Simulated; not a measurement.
# Timings for WSi23O48: PBE, HSE06 and more

The system is a supercell of composition WSi23O48 with a charge of −1 per cell. A run at the HSE06 level (72 atoms, 1×1×1 k mesh) took 30 s, on one NVIDIA H100 GPU and 4 threads of an AMD EPYC 7R13 (Zen 3).

Cell: 72 atoms, edges of 9.902, 9.902 and 10.886 Å, angles of 90°, 90° and 120°, 12.84 Å³ per atom. Single points with forces, populations and analysis of states, run with an electronic-structure code. Settings: spin-polarised. Each one ran with one NVIDIA H100 GPU and 4 threads of an AMD EPYC 7R13 (Zen 3).

| Method | Basis | k mesh | Gap (eV) | Largest force (eV/Å) | Net moment (μB) | Wall time | Notes |
| --- | --- | --- | --- | --- | --- | --- | --- |
| PBE | PAW, 420 eV | 1×1×1 shifted | 0.94 | 0.362 | 1.00 | 6.3 s | symmetry off |
| PBEsol | PAW, 420 eV | 1×1×1 | 0.85 | 0.109 | 1.00 | 6.0 s |  |
| r²SCAN | PAW, 500 eV | 1×1×1 shifted | 1.44 | 0.530 | 1.00 | 10 s | symmetry off |
| HSE06 | PAW, 420 eV | 1×1×1 | 2.61 | 0.569 | 1.00 | 30 s |  |

No ratio to PBE is drawn for r²SCAN or HSE06, since the runs differ in settings. From PBEsol to HSE06 the gap goes from 0.85 to 2.61 eV.

The HSE06 run was launched with `dft run in.yaml --threads 4 --pin off --max-ram 42750MiB --runs-dir r --events-out ev --progress --plain --backend cuda --devices 0, --max-vram 37GiB`.

Times are wall-clock times, each measured once on a host shared with other jobs, which makes it rough. Other jobs may have used the GPU too. The program was a development build of December 2026, and later builds may differ in speed. With spin, its times can include a search for a lower state. Gaps lie between the cell's highest filled and lowest empty level on the k mesh. The 1×1×1 mesh is coarse, and a denser one would cost more. The results hold for the settings shown, and need not be converged.
